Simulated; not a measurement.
# Timings for C6H12S: PBEsol and B3LYP

C6H12S (SMILES C1CCCSCC1) has 19 atoms, and is taken here as neutral and with spin multiplicity 3, which need not be its ground state. A run at the B3LYP-D4/def2-TZVP level (295 basis functions) took 70 s, on 4 threads of an AMD EPYC (Zen 3). Every run below took under five minutes.

Neighbour distances: C–S 1.82 Å, C–C 1.52 to 1.54 Å, C–H 1.09 to 1.10 Å. Single point with forces, computed with an electronic-structure code. Settings: def2-TZVP (295 functions); unrestricted. B3LYP-D4 took 70 s on 4 threads of an AMD EPYC (Zen 3). Result: energy −634.02085 hartree, dipole 1.94 D.

Another geometry was used too. Neighbour distances: C–S 1.81 Å, C–C 1.52 to 1.53 Å, C–H 1.09 to 1.10 Å. Single point with forces, run with an electronic-structure code. Settings: def2-TZVP (295 functions); unrestricted. PBEsol-D4 took 13 s on one NVIDIA H100 GPU and 2 threads of an AMD EPYC 7R13 (Zen 3). Result: energy −631.80362 hartree, dipole 2.04 D.

The B3LYP-D4 run was launched with `dft run input.yaml --threads 4 --pin off --max-ram 11264MiB --backend cpu --events-out ev --progress --plain --runs-dir out`.

Times are wall-clock times, each measured once on a shared host, where other jobs can slow it. Other jobs may have used the GPU too. The program was a development build of December 2026, and later builds may differ in speed. Unless noted, its times include a search for a lower state from other starts. Results belong to these settings; their convergence is not shown here.
